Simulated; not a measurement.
# Timings for H4Se2: PBE, CCSD(T) and more

H4Se2 (SMILES [SeH2].[SeH2]) has 6 atoms, and is taken here as neutral and with spin multiplicity 1. A run at the CCSD(T)/def2-TZVPPD level (182 basis functions) finished in 16 s, on 4 threads of an Intel Xeon 6975P-C (Granite Rapids). Every run below took under a minute.

Neighbour distances: Se–H 1.47 Å. No bond of normal length joins H2Se and H2Se, which come within 2.82 Å. Single points, run with an electronic-structure code. Each one ran with 4 threads of an Intel Xeon 6975P-C (Granite Rapids).

| Method | Basis | Energy (hartree) | Correlation energy (hartree) | Wall time | Notes |
| --- | --- | --- | --- | --- | --- |
| BLYP-D4 | def2-TZVPPD (182 functions) | −4805.57371 | – | 1.3 s |  |
| PBE-D4 | def2-TZVPPD (182 functions) | −4804.77470 | – | 0.75 s |  |
| B97M-V | def2-TZVPPD (182 functions) | −4804.62634 | – | 3.3 s |  |
| r²SCAN-D4 | def2-TZVPPD (182 functions) | −4805.47608 | – | 1.8 s |  |
| HF | STO-3G (40 functions) | −4749.38435 | – | 0.15 s |  |
| B3LYP-D4 | def2-TZVPPD (182 functions) | −4805.58709 | – | 1.4 s |  |
| HSE06-D4 | def2-TZVPPD (182 functions) | −4804.93683 | – | 1.4 s |  |
| ωB97M-V | def2-TZVPPD (182 functions) | −4805.21408 | – | 3.3 s |  |
| B2PLYP | def2-TZVPPD (182 functions) | −4804.73999 | – | 2.8 s | 18 frozen orbitals |
| MP2 | def2-QZVPPD (328 functions) | −4803.29011 | −1.18722 | 7.0 s | 18 frozen orbitals |
| CCSD(T) | def2-TZVPPD (182 functions) | −4802.63703 | −0.62861 | 16 s | 18 frozen orbitals |

With matching settings and hardware, ωB97M-V/def2-TZVPPD took about as long as B97M-V/def2-TZVPPD, B2PLYP/def2-TZVPPD about 0.85 times as long and CCSD(T)/def2-TZVPPD about 4.9 times as long. A ratio under one can come from fewer iterations or a quieter host. No ratio to B97M-V/def2-TZVPPD is drawn for MP2/def2-QZVPPD, since the runs differ in settings.

The CCSD(T)/def2-TZVPPD run was launched with `dft run in.yaml --threads 4 --pin off --events-out ev --progress --plain --max-ram 9574MiB`.

Each time is the wall time of a single run on a host shared with other jobs, which makes it rough. The program was a development build of December 2026, and later builds may differ in speed. Unless noted, its times include a search for a lower state from other starts. Results belong to these settings; their convergence is not shown here.
